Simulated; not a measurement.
# C3H6AlLi: results and run times by method

C3H6AlLi has 11 atoms, and is taken here as neutral and with spin multiplicity 1. A run at the r²SCAN-D4/def2-SVP level (99 basis functions) took 6.0 s, on 2 threads of an AMD EPYC (Zen 3). Every run below took under ten seconds.

Neighbour distances include: Al–C 2.01 to 2.02 Å, Li–Al 2.63 Å, C–C 1.40 to 1.51 Å, Li–C 2.08 to 2.19 Å. Single points, run with an electronic-structure code. Hardware for each run: 2 threads of an AMD EPYC (Zen 3).

| Method | Basis | Energy (hartree) | Wall time | Notes |
| --- | --- | --- | --- | --- |
| r²SCAN-D4 | def2-SVP (99 functions) | −367.55614 | 6.0 s | no search from other starts |
| HF | STO-3G (35 functions) | −361.98189 | 1.2 s |  |

No cost ratio is given, since the runs differ in settings.

The r²SCAN-D4/def2-SVP run was launched with `dft run input.yaml --threads 2 --pin off --max-ram 4350MiB --events-out events.jsonl --progress --plain --runs-dir runs`.

Each time is the wall time of a single run on a host shared with other jobs, which makes it rough. The program was a development build of December 2026, and later builds may differ in speed. Unless noted, its times include a search for a lower state from other starts. The results hold for the settings shown, and need not be converged.
